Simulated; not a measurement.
# The cost of calculations on BaPdAs

The system is a crystal of composition BaPdAs. A run at the PBE0-D4 level (3 atoms, 6×6×4 k mesh) took 42 s, on 4 threads of an Arm Neoverse V2. Every run below took under a minute.

Starting cell: 3 atoms, space group P-6m2, edges of 4.377, 4.377 and 4.777 Å, angles of 90°, 90° and 120°, 26.42 Å³ per atom. Relaxations at fixed volume, run with an electronic-structure code. Settings: a 6×6×6 k mesh; no spin polarisation. Each run used 4 threads of an Arm Neoverse V1.
- LDA (plane waves to 420 eV with PAW): 6.5 s; no gap
- PBEsol (plane waves to 420 eV with PAW): 6.8 s; no gap
- r²SCAN-D3(BJ)-ATM (plane waves to 500 eV with PAW): 15 s; no gap

No ratio to LDA is drawn for r²SCAN-D3(BJ)-ATM, since the runs differ in settings.

The cell is the same as at the start above. Single points with forces, stress and populations, run with an electronic-structure code. Settings: plane waves to 420 eV with PAW; a 6×6×4 k mesh; no spin polarisation. Hardware for each run: 4 threads of an Arm Neoverse V2.
- PBE (also fields on a grid): 1.6 s; no gap, pressure 0.4 GPa
- PBE0-D4 (also DOS): 42 s; no gap, pressure −2.7 GPa

No cost ratio is given, since the runs differ in settings.

The PBE0-D4 run was launched with `dft run input.yaml --threads 4 --pin off --max-ram 8192MiB --backend cpu --events-out ev --progress --plain --runs-dir out`.

Each time is the wall time of a single run on a shared host, where other jobs can slow it. The times of the program are those of a development build of December 2026. Results belong to these settings; their convergence is not shown here.
